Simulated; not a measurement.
Timings for CdSiNH5O: BLYP, CCSD(T) and more

CdSiNH5O (SMILES [NH2][Cd][O][SiH3]) has 9 atoms, and is taken here as neutral and with spin multiplicity 1. A run at the CCSD(T)/def2-TZVPP level (230 basis functions) needed 2.3 min, on 4 threads of an Intel Xeon Platinum 8259CL (Cascade Lake). Every run below took under five minutes.

Neighbour distances include: Cd–O 1.96 Å, Cd–N 2.00 Å, Si–O 1.62 Å, Si–H 1.49 to 1.50 Å. Single points, run with an electronic-structure code. Settings: core potential. Each run used 4 threads of an Intel Xeon Platinum 8259CL (Cascade Lake).

Method     Basis                       Energy (hartree)  Correlation energy (hartree)  HOMO–LUMO gap (eV)  Dipole (D)  Wall time  Notes
BLYP-D4    def2-TZVPP (230 functions)  −590.28912        –                             3.85                –           1.9 s
revPBE-D4  def2-TZVPP (230 functions)  −590.31253        –                             3.96                –           1.7 s
B97M-V     def2-TZVPP (230 functions)  −590.23821        –                             4.28                –           6.5 s
r²SCAN-D4  def2-TZVPP (230 functions)  −590.31555        –                             4.46                2.81        3.6 s      also forces
BHLYP-D4   def2-TZVPP (230 functions)  −590.19653        –                             8.11                –           2.6 s
HSE06-D4   def2-TZVPP (230 functions)  −590.06163        –                             5.36                –           2.8 s
PBE0-D4    def2-TZVPP (230 functions)  −590.07603        –                             6.13                –           2.4 s
B2PLYP     def2-TZVPP (230 functions)  −590.05870        –                             –                   –           4.5 s      7 frozen orbitals
MP2        def2-QZVPP (422 functions)  −589.58481        −1.43403                      –                   –           15 s       7 frozen orbitals
RPA@PBE    def2-TZVPP (230 functions)  −589.97789        −1.91450                      –                   –           4.1 s      7 frozen orbitals
CCSD(T)    def2-TZVPP (230 functions)  −589.47055        −1.34013                      –                   –           2.3 min    7 frozen orbitals

With matching settings and hardware, B2PLYP/def2-TZVPP took about 2.4 times as long as BLYP-D4/def2-TZVPP, RPA@PBE/def2-TZVPP about 2.2 times and CCSD(T)/def2-TZVPP about 74 times. No ratio to BLYP-D4/def2-TZVPP is drawn for r²SCAN-D4/def2-TZVPP or MP2/def2-QZVPP, since the runs differ in settings.

The CCSD(T)/def2-TZVPP run was launched with:
    dft run in.yaml --threads 4 --pin off --events-out ev --progress --plain --max-ram 10444MiB

Each time is the wall time of a single run on a shared host, where other jobs can slow it. The times of the program are those of a development build of December 2026. Unless noted, its times include a search for a lower state from other starts. The results hold for the settings shown, and need not be converged.
